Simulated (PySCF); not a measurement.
# C7H8OS: results and run times by method

C7H8OS (SMILES CS(=O)c1ccccc1) has 17 atoms, and is taken here as neutral and with spin multiplicity 1. An NMR calculation at the PBE0/pcSseg-1 level (200 basis functions) finished in 32 s in PySCF, on 1 thread of an Arm Neoverse V1. Every run below took under a minute.

Neighbour distances: S–O 1.46 Å, C–S 1.83 to 1.85 Å, C–C 1.38 to 1.39 Å, C–H 1.08 to 1.09 Å. NMR calculations, computed with PySCF 2.14.0 (with in-house routines). Settings: pcSseg-1 (200 functions); density fitting. Each one ran with 1 thread of an Arm Neoverse V1.

| Method | Mean C shielding (ppm) | Mean H shielding (ppm) | HOMO–LUMO gap (eV) | Wall time | Notes |
| --- | --- | --- | --- | --- | --- |
| KT2 | 69.8 | 26.12 | 3.91 | 47 s |  |
| PBE0 | 62.1 | 25.98 | 5.94 | 32 s | also field gradients |

No cost ratio is given, since the runs differ in settings.

Each time is the wall time of a single run on a shared host, where other jobs can slow it. Results belong to these settings; their convergence is not shown here.
